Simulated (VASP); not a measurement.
# Timings for Ba8Ti8O24: PBEsol and r²SCAN

The system is a supercell of composition Ba8Ti8O24. A run at the r²SCAN level (40 atoms, 1×1×1 shifted k mesh) took 39 min in VASP, with 1 MPI rank on an Intel Xeon Platinum 8259CL (Cascade Lake).

Cell: 40 atoms, edges of 7.940 Å, angles of 90°, 12.52 Å³ per atom. Single points with forces and stress, computed with VASP 6.6.1. Settings: plane waves to 520 eV with PAW (Ba_sv, O, Ti_sv); a 1×1×1 shifted k mesh; no spin polarisation; symmetry off. Each one ran with 1 MPI rank on an Intel Xeon Platinum 8259CL (Cascade Lake).
- PBEsol: 18 min; gap 2.53 eV, pressure 11.5 GPa, largest force 0.284 eV/Å
- r²SCAN: 39 min; gap 2.92 eV, pressure 15.5 GPa, largest force 0.399 eV/Å

At the same numerical settings on the same kind of machine, r²SCAN took about 2.1 times as long as PBEsol. The gap is 0.39 eV wider with r²SCAN than with PBEsol. The time of r²SCAN includes a first step with PBE, which took 15 min.

Each step of the r²SCAN run was launched with `mpirun -np 1 vasp_std > vasp.out`.

Times are wall-clock times, each measured once on a host shared with other jobs, which makes it rough. Gaps lie between the cell's highest filled and lowest empty level on the k mesh. The 1×1×1 mesh is coarse, and a denser one would cost more. Results belong to these settings; their convergence is not shown here.
